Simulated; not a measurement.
# How long does r²SCAN take for CdSi2N2H8?

CdSi2N2H8 has 13 atoms, and is taken here as neutral and with spin multiplicity 1. A run at the r²SCAN-D4/def2-SVP level (135 basis functions) finished in 3.6 s, on 2 threads of an Arm Neoverse V2. Every run below took under ten seconds.

Neighbour distances include: Cd–Si 3.18 Å, Si–N 1.62 to 1.72 Å, Cd–H 1.66 to 1.67 Å, Si–H 1.46 to 1.51 Å. Single points, computed with an electronic-structure code. Hardware for each run: 2 threads of an Arm Neoverse V2.
- r²SCAN-D4 (def2-SVP, 135 functions; no search from other starts; core potential): 3.6 s; energy −860.68754 hartree, HOMO–LUMO gap 4.27 eV
- HF (STO-3G, 63 functions): 0.60 s; energy −6094.84094 hartree

No cost ratio is given, since the runs differ in settings.

The r²SCAN-D4/def2-SVP run was launched with `dft run input.yaml --threads 2 --pin off --max-ram 6090MiB --events-out events.jsonl --progress --plain --runs-dir runs`.

Each time is the wall time of a single run on a shared host, where other jobs can slow it. The times of the program are those of a development build of December 2026. Unless noted, its times include a search for a lower state from other starts. The results hold for the settings shown, and need not be converged.
